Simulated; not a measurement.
# KAgSnAs: results and run times by method

KAgSnAs has 4 atoms, and is taken here with a charge of +1 and with spin multiplicity 1. A run at the CCSD(T)/def2-SVP level (113 basis functions) needed 27 s, on 2 threads of an Arm Neoverse V2.

Neighbour distances: Ag–Sn 2.95 Å, Sn–As 2.39 Å, Ag–As 2.51 Å, K–Sn 3.65 Å. Single points, run with an electronic-structure code. Settings: core potential. Each one ran with 2 threads of an Arm Neoverse V2.

| Method | Basis | Energy (hartree) | Correlation energy (hartree) | HOMO–LUMO gap (eV) | Wall time | Notes |
| --- | --- | --- | --- | --- | --- | --- |
| PBE0 | def2-TZVPD (186 functions) | −3196.54723 | – | 3.27 | 8.7 s | also forces |
| MP2 | def2-TZVPP (187 functions) | −3194.13782 | −1.40623 | – | 9.6 s | 18 frozen orbitals |
| CCSD(T) | def2-SVP (113 functions) | −3193.06915 | −0.73192 | – | 27 s | 18 frozen orbitals |

No ratio to PBE0/def2-TZVPD is drawn for MP2/def2-TZVPP or CCSD(T)/def2-SVP, since the runs differ in settings.

Another geometry was used too. Neighbour distances: Ag–Sn 3.03 Å, Sn–As 2.39 Å, Ag–As 2.48 Å, K–Sn 3.60 Å. Single point, run with an electronic-structure code. Settings: def2-SVP (113 functions); no search from other starts; core potential. r²SCAN-D4 took 3.0 s on 2 threads of an Arm Neoverse V2. Result: energy −3196.68516 hartree.

The CCSD(T)/def2-SVP run was launched with `dft run input.yaml --threads 2 --pin off --max-ram 4350MiB --events-out events.jsonl --progress --plain --runs-dir runs`.

Each time is the wall time of a single run on a shared host, where other jobs can slow it. The program was a development build of December 2026, and later builds may differ in speed. Unless noted, its times include a search for a lower state from other starts. Results belong to these settings; their convergence is not shown here.
